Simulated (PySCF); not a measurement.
# The cost of calculations on COTm

COTm has 3 atoms, and is taken here with a charge of +3 and with spin multiplicity 1. A run at the B3LYP level (61 basis functions) finished in 1.4 s in PySCF, on 2 threads of an Arm Neoverse V1, building on an earlier run.

Neighbour distances: Tm–C 2.51 Å, C–O 1.11 Å. Single points with forces, run with PySCF 2.14.0. Settings: Tm lcecp-1-SVP with ECP58, C def2-SVP, O def2-SVP (61 functions); density fitting; 12 f electrons in the core, outside the multiplicity; started from an earlier run. Hardware for each run: 2 threads of an Arm Neoverse V1.

| Method | Energy (hartree) | HOMO–LUMO gap (eV) | Wall time |
| --- | --- | --- | --- |
| BP86 | −150.65032 | 5.02 | 1.5 s |
| M06-L | −150.62121 | 5.75 | 1.9 s |
| TPSS | −150.63167 | 5.29 | 2.0 s |
| B3LYP | −150.61985 | 6.92 | 1.4 s |
| ωB97X | −150.59493 | 12.63 | 1.7 s |

No ratio to BP86 is drawn for the higher levels, because of a start from an earlier run.

The B3LYP run was launched with `OMP_NUM_THREADS=2 python run.py`.

Each time is the wall time of a single run on a host shared with other jobs, which makes it rough. Results belong to these settings; their convergence is not shown here.
